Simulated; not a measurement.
# C5H7ClO at 3 levels of theory: results, times and hardware

C5H7ClO (SMILES O=CC1CCC1Cl) has 14 atoms, and is taken here as neutral and with spin multiplicity 1. A run at the CCSD(T)/def2-SVP level (137 basis functions) took 65 s, on 2 threads of an Intel Xeon at 2.5 GHz (Skylake/Cascade Lake). Every run below took under five minutes.

Neighbour distances: C–Cl 1.79 Å, C–O 1.21 Å, C–C 1.50 to 1.56 Å, C–H 1.10 to 1.12 Å. Single points, computed with an electronic-structure code. Hardware for each run: 2 threads of an Intel Xeon at 2.5 GHz (Skylake/Cascade Lake).

| Method | Basis | Energy (hartree) | Correlation energy (hartree) | Wall time | Notes |
| --- | --- | --- | --- | --- | --- |
| MP2 | def2-TZVPP (326 functions) | −729.09971 | −1.24375 | 38 s | 11 frozen orbitals |
| CCSD(T) | def2-SVP (137 functions) | −728.48398 | −1.09026 | 65 s | 11 frozen orbitals |

No cost ratio is given, since the runs differ in settings.

Another geometry was used too. Neighbour distances: C–Cl 1.78 Å, C–O 1.20 Å, C–C 1.51 to 1.54 Å, C–H 1.09 to 1.11 Å. Single point, computed with an electronic-structure code. Settings: def2-SVP (137 functions); no search from other starts. r²SCAN-D4 took 2.1 s on 4 threads of an Arm Neoverse V1. Result: energy −729.60370 hartree.

The CCSD(T)/def2-SVP run was launched with `dft run input.yaml --threads 2 --pin off --max-ram 5220MiB --events-out events.jsonl --progress --plain --runs-dir runs`.

Each time is the wall time of a single run on a shared host, where other jobs can slow it. The program was a development build of December 2026, and later builds may differ in speed. Unless noted, its times include a search for a lower state from other starts. Results belong to these settings; their convergence is not shown here.
